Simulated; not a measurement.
Timings for CdAl2S4: PBEsol and r²SCAN

The system is a crystal of composition CdAl2S4. A relaxation of cell and atoms at the r²SCAN+rVV10 level (7 atoms, 8×8×4 k mesh) took 2.6 min, on 2 threads of an AMD EPYC 7R13 (Zen 3).

Starting cell: 7 atoms, space group C2/m, edges of 7.080, 7.080 and 5.984 Å, angles of 114°, 114° and 29°, 18.82 Å³ per atom. Relaxation of cell and atoms, run with an electronic-structure code. Settings: plane waves to 500 eV with PAW; an 8×8×4 k mesh; no spin polarisation. r²SCAN+rVV10 took 2.6 min on 2 threads of an AMD EPYC 7R13 (Zen 3). Result: relaxed volume 18.92 Å³/atom, gap 2.36 eV.

Starting cell: 7 atoms, space group C2/m, edges of 7.376, 7.376 and 6.592 Å, angles of 116.4°, 116.4° and 29.9°, 22.70 Å³ per atom. Relaxation of cell and atoms, computed with an electronic-structure code. Settings: plane waves to 420 eV with PAW; a 6×6×4 k mesh; no spin polarisation. PBEsol took 30 s on 2 threads of an AMD EPYC 7R13 (Zen 3). Result: relaxed volume 18.82 Å³/atom, gap 1.94 eV.

The r²SCAN+rVV10 run was launched with:
    dft run input.yaml --threads 2 --pin off --max-ram 29491MiB --backend cpu --events-out ev --progress --plain --runs-dir out

Times are wall-clock times, each measured once on a host shared with other jobs, which makes it rough. The times of the program are those of a development build of December 2026. Gaps are read on the k mesh, which can miss the band edges. The results hold for the settings shown, and need not be converged.
